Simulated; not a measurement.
# What HF and r²SCAN cost for CH4AlGeIn

CH4AlGeIn has 8 atoms, and is taken here as neutral and with spin multiplicity 1. A run at the r²SCAN-D4/def2-SVP level (110 basis functions) finished in 2.8 s, on 2 threads of an Arm Neoverse V1.

Neighbour distances include: In–Al 3.06 Å, In–C 2.53 Å, Al–Ge 2.49 Å, Ge–C 1.89 Å. Single points, computed with an electronic-structure code. Hardware for each run: 2 threads of an Arm Neoverse V1.

| Method | Basis | Energy (hartree) | Wall time | Notes |
| --- | --- | --- | --- | --- |
| r²SCAN-D4 | def2-SVP (110 functions) | −2549.66819 | 2.8 s | no search from other starts; core potential |
| HF | STO-3G (63 functions) | −8013.22887 | 1.1 s |  |

No cost ratio is given, since the runs differ in settings.

The r²SCAN-D4/def2-SVP run was launched with `dft run input.yaml --threads 2 --pin off --max-ram 4350MiB --events-out events.jsonl --progress --plain --runs-dir runs`.

Times are wall-clock times, each measured once on a shared host, where other jobs can slow it. The program was a development build of December 2026, and later builds may differ in speed. Unless noted, its times include a search for a lower state from other starts. Results belong to these settings; their convergence is not shown here.
